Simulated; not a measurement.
# What PBE and HSE06 cost for B16GeN18

The system is a supercell of composition B16GeN18 with a charge of −2 per cell. A run at the HSE06 level (35 atoms, 1×1×1 shifted k mesh) finished in 13 s, on one NVIDIA H100 GPU and 2 threads of an AMD EPYC 7R13 (Zen 3), building on an earlier run.

Cell: 35 atoms, edges of 7.465, 7.465 and 6.495 Å, angles of 90°, 90° and 120°, 8.96 Å³ per atom. Single points with forces, computed with an electronic-structure code. Settings: a 1×1×1 shifted k mesh; no spin polarisation. Each one ran with one NVIDIA H100 GPU and 2 threads of an AMD EPYC 7R13 (Zen 3).
- PBE (plane waves to 550 eV with PAW (an earlier set)): 2.0 s; gap 2.97 eV, largest force 0.023 eV/Å
- r²SCAN (plane waves to 500 eV with PAW (an earlier set)): 2.5 s; gap 3.37 eV, largest force 0.626 eV/Å
- HSE06 (plane waves to 420 eV with PAW (an earlier set); started from an earlier run; also populations and analysis of states): 13 s; gap 4.36 eV, largest force 0.791 eV/Å

No ratio to PBE is drawn for r²SCAN or HSE06, since the runs differ in settings.

Times are wall-clock times, each measured once on a host shared with other jobs, which makes it rough. Other jobs may have used the GPU too. The program was a development build of December 2026, and later builds may differ in speed. Gaps lie between the cell's highest filled and lowest empty level on the k mesh. The 1×1×1 mesh is coarse, and a denser one would cost more. The results hold for the settings shown, and need not be converged.
